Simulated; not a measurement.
# The cost of calculations on GePH7O2

GePH7O2 has 11 atoms, and is taken here as neutral and with spin multiplicity 1. A geometry optimisation at the r²SCANh-D4/def2-SVP level (113 basis functions) needed 47 s, on 4 threads of an Arm Neoverse V2. Every run below took under a minute.

Neighbour distances at the start include: Ge–P 2.29 Å, Ge–O 1.78 Å, Ge–H 1.54 Å, P–H 1.43 Å. No bond of normal length joins GePH5O and H2O, which come within 2.13 Å. Geometry optimisation, computed with an electronic-structure code. Settings: def2-SVP (113 functions). r²SCANh-D4 took 47 s on 4 threads of an Arm Neoverse V2. Result: energy −2572.42213 hartree, dipole 2.92 D.

Neighbour distances at the start include: Ge–P 2.30 Å, Ge–O 1.76 Å, Ge–H 1.53 to 1.54 Å, P–H 1.41 Å. No bond of normal length joins GePH5O and H2O, which come within 2.18 Å. Geometry optimisation, run with an electronic-structure code. Settings: def2-SVP (113 functions). HF took 29 s on 2 threads of an Arm Neoverse V1. Result: energy −2569.43838 hartree, dipole 3.10 D.

The r²SCANh-D4 run was launched with `dft run input.yaml --threads 4 --pin off --max-ram 5120MiB --backend cpu --events-out ev --progress --plain --runs-dir out`.

Each time is the wall time of a single run on a host shared with other jobs, which makes it rough. The times of the program are those of a development build of December 2026. Unless noted, its times include a search for a lower state from other starts. Results belong to these settings; their convergence is not shown here.
